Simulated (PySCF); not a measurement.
# C5H7NO3S: results and run times by method

C5H7NO3S (SMILES C=COC(C#N)C[SH](=O)=O) has 17 atoms, and is taken here as neutral and with spin multiplicity 1. An NMR calculation at the PBE0/pcSseg-1 level (212 basis functions) took 31 s in PySCF, on 1 thread of an Arm Neoverse V2.

Neighbour distances include: S–O 1.43 Å, C–S 1.82 Å, C–O 1.37 to 1.41 Å, C–N 1.14 Å. NMR calculations, computed with PySCF 2.14.0 (with in-house routines). Settings: pcSseg-1 (212 functions); density fitting. Each run used 1 thread of an Arm Neoverse V2.
- PBE0: 31 s; mean C shielding 84.9 ppm, mean H shielding 26.28 ppm, HOMO–LUMO gap 7.02 eV
- WP04 (continuum solvent, dichloromethane): 38 s; mean C shielding 72.5 ppm, mean H shielding 26.39 ppm, HOMO–LUMO gap 5.82 eV

No ratio is drawn from the two times, since the runs differ in settings.

Times are wall-clock times, each measured once on a host shared with other jobs, which makes it rough. Results belong to these settings; their convergence is not shown here.
